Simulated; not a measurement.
The cost of calculations on C5H10OSi

C5H10OSi (SMILES C#C[SiH](C)COC) has 17 atoms, and is taken here as neutral and with spin multiplicity 1. A run at the CCSD(T)/def2-SVP level (152 basis functions) needed 84 s, on 2 threads of an Intel Xeon at 2.5 GHz (Skylake/Cascade Lake). Every run below took under five minutes.

Neighbour distances include: Si–C 1.84 to 1.90 Å, C–O 1.40 to 1.41 Å, C–C 1.22 Å, Si–H 1.49 Å. Single points, computed with an electronic-structure code. Hardware for each run: 2 threads of an Intel Xeon at 2.5 GHz (Skylake/Cascade Lake).

Method   Basis                       Energy (hartree)  Correlation energy (hartree)  Wall time  Notes
MP2      def2-TZVPP (368 functions)  −560.19963        −1.18312                      38 s       11 frozen orbitals
CCSD(T)  def2-SVP (152 functions)    −559.66695        −1.06355                      84 s       11 frozen orbitals

No ratio is drawn from the two times, since the runs differ in settings.

Another geometry was used too. Neighbour distances include: Si–C 1.86 to 1.91 Å, C–O 1.40 to 1.42 Å, C–C 1.20 Å, Si–H 1.47 Å. Single point, run with an electronic-structure code. Settings: def2-SVP (152 functions); no search from other starts. r²SCAN-D4 took 6.3 s on 2 threads of an Intel Xeon at 2.5 GHz (Skylake/Cascade Lake). Result: energy −560.71238 hartree, HOMO–LUMO gap 5.71 eV.

The CCSD(T)/def2-SVP run was launched with:
    dft run input.yaml --threads 2 --pin off --max-ram 5220MiB --events-out events.jsonl --progress --plain --runs-dir runs

Times are wall-clock times, each measured once on a host shared with other jobs, which makes it rough. The program was a development build of December 2026, and later builds may differ in speed. Unless noted, its times include a search for a lower state from other starts. Results belong to these settings; their convergence is not shown here.
